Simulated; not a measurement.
# Timings for C127P: PBEsol and HSE06

The system is a supercell of composition C127P with a charge of +2 per cell. A run at the HSE06 level (128 atoms, 1×1×1 shifted k mesh) took 31 s, on one NVIDIA GB200 GPU and 8 threads of an Arm Neoverse V2.

Cell: 128 atoms, edges of 10.052 Å, angles of 60°, 5.61 Å³ per atom. Single point with forces, populations and analysis of states, run with an electronic-structure code. Settings: plane waves to 420 eV with PAW; a 1×1×1 shifted k mesh; spin-polarised; symmetry off. HSE06 took 31 s on one NVIDIA GB200 GPU and 8 threads of an Arm Neoverse V2. Result: largest force 0.147 eV/Å.

At one k point in this cell, the results of HSE06 may be off.

Starting cell: 128 atoms, edges of 10.052 Å, angles of 60°, 5.61 Å³ per atom. Its atoms' positions may differ from those above. Relaxation of the atoms, run with an electronic-structure code. Further output: populations. Settings: plane waves to 420 eV with PAW; a 1×1×1 shifted k mesh; spin-polarised; symmetry off. PBEsol took 6.6 s on one NVIDIA GB200 GPU and 8 threads of an Arm Neoverse V2. Result: gap 0.01 eV, net moment 0.28 μB.

The HSE06 run was launched with `dft run in.yaml --threads 8 --pin off --max-ram 118750MiB --runs-dir r --events-out ev --progress --plain --backend cuda --devices 0, --max-vram 170GiB`.

Each time is the wall time of a single run on a host shared with other jobs, which makes it rough. Other jobs may have used the GPU too. The times of the program are those of a development build of December 2026. With spin, its times can include a search for a lower state. Gaps lie between the cell's highest filled and lowest empty level on the k mesh. The 1×1×1 mesh is coarse, and a denser one would cost more. Results belong to these settings; their convergence is not shown here.
